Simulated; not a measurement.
# The cost of calculations on SnSi2H5Cl

SnSi2H5Cl (SMILES [SiH3][SnH]=[SiH]Cl) has 9 atoms, and is taken here as neutral and with spin multiplicity 1. A run at the r²SCAN-D4/def2-SVP level (105 basis functions) took 1.5 s, on 2 threads of an Intel Xeon 6975P-C (Granite Rapids). Every run below took under ten seconds.

Neighbour distances: Sn–Si 2.52 to 2.60 Å, Si–Cl 2.00 Å, Sn–H 1.77 Å, Si–H 1.46 to 1.47 Å. Single points, run with an electronic-structure code. Hardware for each run: 2 threads of an Intel Xeon 6975P-C (Granite Rapids).
- r²SCAN-D4 (def2-SVP, 105 functions; no search from other starts; core potential): 1.5 s; energy −1256.15177 hartree, HOMO–LUMO gap 2.15 eV
- HF (STO-3G, 59 functions): 0.61 s; energy −6991.97863 hartree

No cost ratio is given, since the runs differ in settings.

The r²SCAN-D4/def2-SVP run was launched with `dft run input.yaml --threads 2 --pin off --max-ram 4350MiB --events-out events.jsonl --progress --plain --runs-dir runs`.

Times are wall-clock times, each measured once on a shared host, where other jobs can slow it. The program was a development build of December 2026, and later builds may differ in speed. Unless noted, its times include a search for a lower state from other starts. Results belong to these settings; their convergence is not shown here.
